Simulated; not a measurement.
# BGeHCl at 13 levels of theory: results, times and hardware

BGeHCl has 4 atoms, and is taken here as neutral and with spin multiplicity 6, which need not be its ground state. A run at the CCSDT(Q)/cc-pVDZ level (64 basis functions) finished in 79 s, on 1 thread of an Intel Xeon Platinum 8488C (Sapphire Rapids).

Neighbour distances: B–Ge 2.01 Å, B–Cl 1.72 Å, Ge–H 1.55 Å. Single points, run with an electronic-structure code. Settings: cc-pVDZ (64 functions). Each one ran with 1 thread of an Intel Xeon Platinum 8488C (Sapphire Rapids).

| Method | Energy (hartree) | Correlation energy (hartree) | Dipole (D) | Wall time | Notes |
| --- | --- | --- | --- | --- | --- |
| LDA | −2557.35362 | – | – | 3.3 s | unrestricted |
| PBE | −2561.76094 | – | – | 6.5 s | unrestricted |
| r²SCAN | −2562.25608 | – | 1.60 | 17 s | unrestricted; also forces |
| HF | −2559.83054 | – | – | 4.5 s | unrestricted |
| B3LYP | −2562.35417 | – | – | 2.7 s | unrestricted |
| BHLYP | −2562.25615 | – | – | 3.0 s | unrestricted |
| ωB97M-V | −2562.13088 | – | 1.96 | 12 s | unrestricted; also forces |
| B2PLYP | −2561.69433 | – | – | 3.4 s | 20 frozen orbitals; unrestricted |
| MP2 | −2560.06595 | −0.23541 | – | 2.6 s | 20 frozen orbitals; unrestricted; no search from other starts; also forces |
| RPA@PBE | −2560.24328 | −0.45341 | – | 11 s | 20 frozen orbitals; unrestricted |
| SC-NEVPT2(13,11) | −2560.05890 | – | – | 14 s | frozen core; restricted open-shell |
| CCSD(T) | −2560.12984 | −0.29929 | – | 10 s | 15 frozen orbitals; unrestricted; no search from other starts |
| CCSDT(Q) | −2560.11295 | −0.28240 | – | 79 s | 20 frozen orbitals; unrestricted |

No ratio to PBE is drawn for the higher levels, because of different settings or searches for a lower state.

The CCSDT(Q) run was launched with `dft run in.yaml --threads 1 --pin off --events-out ev --progress --plain --max-ram 2393MiB`.

Each time is the wall time of a single run on a host shared with other jobs, which makes it rough. The times of the program are those of a development build of December 2026. Unless noted, its times include a search for a lower state from other starts. The results hold for the settings shown, and need not be converged.
